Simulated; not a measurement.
# How long does CCSD(T) take for C5H3N3O?

C5H3N3O (SMILES N#Cc1cnn(C=O)c1) has 12 atoms, and is taken here as neutral and with spin multiplicity 1. A run at the CCSD(T)/def2-SVP level (141 basis functions) finished in 96 s, on 2 threads of an Intel Xeon at 2.5 GHz (Skylake/Cascade Lake). Every run below took under five minutes.

Neighbour distances include: C–O 1.19 Å, N–N 1.35 Å, C–N 1.16 to 1.41 Å, C–C 1.38 to 1.43 Å. Single points, computed with an electronic-structure code. Each one ran with 2 threads of an Intel Xeon at 2.5 GHz (Skylake/Cascade Lake).
- MP2 (def2-TZVPP, 321 functions; 9 frozen orbitals): 34 s; energy −430.99793 hartree, correlation energy −1.57321 hartree
- CCSD(T) (def2-SVP, 141 functions; 9 frozen orbitals): 96 s; energy −430.29928 hartree, correlation energy −1.36740 hartree

No cost ratio is given, since the runs differ in settings.

Another geometry was used too. Neighbour distances include: C–O 1.19 Å, N–N 1.35 Å, C–N 1.15 to 1.39 Å, C–C 1.37 to 1.43 Å. Single point, computed with an electronic-structure code. Settings: def2-SVP (141 functions); no search from other starts. r²SCAN-D4 took 5.7 s on 2 threads of an Intel Xeon at 2.5 GHz (Skylake/Cascade Lake). Result: energy −431.21388 hartree, HOMO–LUMO gap 4.39 eV.

The CCSD(T)/def2-SVP run was launched with `dft run input.yaml --threads 2 --pin off --max-ram 5220MiB --events-out events.jsonl --progress --plain --runs-dir runs`.

Times are wall-clock times, each measured once on a host shared with other jobs, which makes it rough. The program was a development build of December 2026, and later builds may differ in speed. Unless noted, its times include a search for a lower state from other starts. The results hold for the settings shown, and need not be converged.
